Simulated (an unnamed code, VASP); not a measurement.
# HfC: results and run times by method

The system is a crystal of composition HfC. A relaxation of cell and atoms at the B3LYP level (2 atoms, 5×5×5 k mesh) needed 20 min in VASP, with 1 MPI rank on an Intel Xeon 6975P-C (Granite Rapids).

Starting cell: 2 atoms, space group Fm-3m, edges of 3.288 Å, angles of 60°, 12.57 Å³ per atom. Relaxations of cell and atoms, computed with VASP 6.6.1. Settings: plane waves to 600 eV with PAW (C, Hf_pv); no spin polarisation.

| Method | k mesh | Relaxed volume (Å³/atom) | Gap (eV) | Wall time | Hardware |
| --- | --- | --- | --- | --- | --- |
| PBEsol | 10×10×10 | 12.20 | none | 24 s | 1 MPI rank, Intel Xeon 6975P-C (Granite Rapids) |
| revPBE | 10×10×10 | 12.70 | none | 19 s | 1 MPI rank, Intel Xeon 6975P-C (Granite Rapids) |
| r²SCAN | 10×10×10 | 12.44 | none | 98 s | 1 MPI rank, Intel Xeon 6975P-C (Granite Rapids) |
| HF | 5×5×5 | 12.97 | none | 34 min | 1 MPI rank, Intel Xeon Platinum 8488C (Sapphire Rapids) |
| B3LYP | 5×5×5 | 12.72 | none | 20 min | 1 MPI rank, Intel Xeon 6975P-C (Granite Rapids) |
| HSE06 | 5×5×5 | 12.38 | none | 16 min | 1 MPI rank, Intel Xeon Platinum 8488C (Sapphire Rapids) |

No ratio to PBEsol is drawn for r²SCAN, B3LYP or HSE06, because of different hardware or settings or possibly different numbers of steps. The cell relaxes to 12.44 Å³ per atom with r²SCAN, against 12.20 with PBEsol. The times of r²SCAN, HF, B3LYP and HSE06 include a first step with PBE, which took 8.4 s, 4.1 s, 3.3 s and 6.0 s. A busy host probably lengthened the run of B3LYP.

The cell is the same as at the start above. Single points with forces and stress, run with the unnamed code. Settings: a 6×6×6 k mesh; no spin polarisation.

| Method | Basis | Gap (eV) | Pressure (GPa) | Hardware |
| --- | --- | --- | --- | --- |
| PBE | PAW, 420 eV | none | 0.3 | 2 threads, Arm Neoverse V2 |
| r²SCAN | PAW, 500 eV | none | −1.4 | 1 thread, Intel Xeon at 2.3 GHz |
| PBE0 | PAW, 420 eV | none | −1.7 | 2 threads, Arm Neoverse V2 |
| PBE0 | PAW, 420 eV | none | −1.7 | 1 × NVIDIA H100 + 2 threads, AMD EPYC 7R13 (Zen 3) |

No ratio to PBE is drawn for r²SCAN, PBE0 (CPU) or PBE0 (GPU), because of different hardware or settings or a very short run.

Each step of the B3LYP run was launched with `mpirun -np 1 vasp_std > vasp.out`.

Each time is the wall time of a single run on a shared host, where other jobs can slow it. The 5×5×5 mesh is coarse, and a denser one would cost more. The results hold for the settings shown, and need not be converged.
